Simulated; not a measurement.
# What PBE and CCSD(T) cost for Cs2F

Cs2F has 3 atoms, and is taken here with a charge of +1 and with spin multiplicity 1. A run at the CCSD(T)/def2-TZVPP level (103 basis functions) took 4.3 s, on 4 threads of an AMD EPYC 7571, building on an earlier run. Every run below took under ten seconds.

Neighbour distances: Cs–Cs 4.63 Å, Cs–F 2.56 Å. Single points, computed with an electronic-structure code. Settings: core potential. Hardware for each run: 4 threads of an AMD EPYC 7571.

| Method | Basis | Energy (hartree) | Correlation energy (hartree) | HOMO–LUMO gap (eV) | Wall time | Notes |
| --- | --- | --- | --- | --- | --- | --- |
| PBE-D4 | def2-TZVP (89 functions) | −140.07610 | – | 5.13 | 2.6 s | no search from other starts; started from an earlier run |
| r²SCAN-D4 | def2-TZVP (89 functions) | −140.14018 | – | 6.14 | 3.4 s | no search from other starts; started from an earlier run |
| PBE0-D4 | def2-TZVP (89 functions) | −140.06081 | – | 7.40 | 2.2 s |  |
| CCSD(T) | def2-TZVPP (103 functions) | −139.75437 | −0.58161 | – | 4.3 s | 1 frozen orbital; no search from other starts; started from an earlier run |

No ratio to PBE-D4/def2-TZVP is drawn for r²SCAN-D4/def2-TZVP, PBE0-D4/def2-TZVP or CCSD(T)/def2-TZVPP, because of different settings or a start from an earlier run.

The CCSD(T)/def2-TZVPP run was launched with `dft run in.yaml --threads 4 --pin off --events-out ev --progress --plain --max-ram 3916MiB`.

Each time is the wall time of a single run on a shared host, where other jobs can slow it. The times of the program are those of a development build of December 2026. Unless noted, its times include a search for a lower state from other starts. The results hold for the settings shown, and need not be converged.
